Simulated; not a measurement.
How long does PBE0 take for C48H34O16S8?

C48H34O16S8 has 106 atoms, and is taken here with a charge of +1 and with spin multiplicity 2. A run at the PBE0-D4/def2-SVP level (1210 basis functions) finished in 25 s, on one NVIDIA H100 GPU and 11 threads of an AMD EPYC 7R13 (Zen 3).

Neighbour distances: C–S 1.74 to 1.76 Å, C–O 1.36 to 1.43 Å, C–C 1.38 to 1.53 Å, C–H 1.09 to 1.12 Å. Single points, computed with an electronic-structure code. Settings: def2-SVP (1210 functions); unrestricted; no search from other starts; density fitting. Each run used one NVIDIA H100 GPU and 11 threads of an AMD EPYC 7R13 (Zen 3).

Method     Energy (hartree)  Wall time  Notes
PBE-D4     −6230.50181       9.5 s      started from an earlier run
revPBE-D4  −6234.24304       9.0 s      started from an earlier run
PBE0-D4    −6230.79799       25 s

No ratio to PBE-D4 is drawn for PBE0-D4, since the runs differ in settings.

The PBE0-D4 run was launched with:
    dft run in.yaml --threads 11 --pin off --events-out ev --progress --plain --max-ram 166912MiB --backend cuda --devices 0, --max-vram 75GiB

Each time is the wall time of a single run on a host shared with other jobs, which makes it rough. The times of the program are those of a development build of December 2026. Results belong to these settings; their convergence is not shown here.
